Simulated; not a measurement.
# What PBE and CCSD(T) cost for CH8AlN

CH8AlN has 11 atoms, and is taken here as neutral and with spin multiplicity 1. A run at the CCSD(T)/def2-TZVPP level (216 basis functions) needed 65 s, on 2 threads of an Arm Neoverse V1. Every run below took under five minutes.

Neighbour distances: Al–N 1.77 Å, Al–H 1.58 Å, N–H 1.01 Å, C–H 1.09 Å. No bond of normal length joins AlNH4 and CH4, which come within 2.70 Å. The geometry need not be a minimum. Single points, run with an electronic-structure code. Hardware for each run: 2 threads of an Arm Neoverse V1.

| Method | Basis | Energy (hartree) | Correlation energy (hartree) | HOMO–LUMO gap (eV) | Wall time | Notes |
| --- | --- | --- | --- | --- | --- | --- |
| BLYP-D4 | def2-TZVPP (216 functions) | −340.13306 | – | – | 2.2 s |  |
| PBE-D4 | def2-TZVPP (216 functions) | −339.89660 | – | – | 2.1 s |  |
| B97M-V | def2-TZVPP (216 functions) | −340.11148 | – | – | 9.5 s |  |
| r²SCAN-D4 | def2-TZVPP (216 functions) | −340.08298 | – | – | 4.3 s |  |
| HF | STO-3G (27 functions) | −334.81178 | – | – | 0.10 s |  |
| B3LYP-D4 | def2-TZVPP (216 functions) | −340.21824 | – | – | 2.7 s |  |
| PBE0-D4 | def2-TZVPP (216 functions) | −339.93650 | – | 7.18 | 3.0 s |  |
| ωB97M-V | def2-TZVPP (216 functions) | −340.08750 | – | – | 9.5 s |  |
| B2PLYP | def2-TZVPP (216 functions) | −339.96579 | – | – | 5.5 s | 7 frozen orbitals |
| MP2 | def2-QZVPP (424 functions) | −339.52136 | −0.54170 | – | 21 s | 7 frozen orbitals |
| RPA@PBE | def2-TZVPP (216 functions) | −339.83273 | −0.90046 | – | 6.0 s | 7 frozen orbitals |
| CCSD(T) | def2-TZVPP (216 functions) | −339.53582 | −0.56901 | – | 65 s | 7 frozen orbitals |

With matching settings and hardware, B2PLYP/def2-TZVPP took about 2.6 times as long as PBE-D4/def2-TZVPP, RPA@PBE/def2-TZVPP about 2.8 times and CCSD(T)/def2-TZVPP about 30 times. No ratio to PBE-D4/def2-TZVPP is drawn for MP2/def2-QZVPP, since the runs differ in settings.

The CCSD(T)/def2-TZVPP run was launched with `dft run in.yaml --threads 2 --pin off --events-out ev --progress --plain --max-ram 4352MiB`.

Times are wall-clock times, each measured once on a host shared with other jobs, which makes it rough. The times of the program are those of a development build of December 2026. Unless noted, its times include a search for a lower state from other starts. The results hold for the settings shown, and need not be converged.
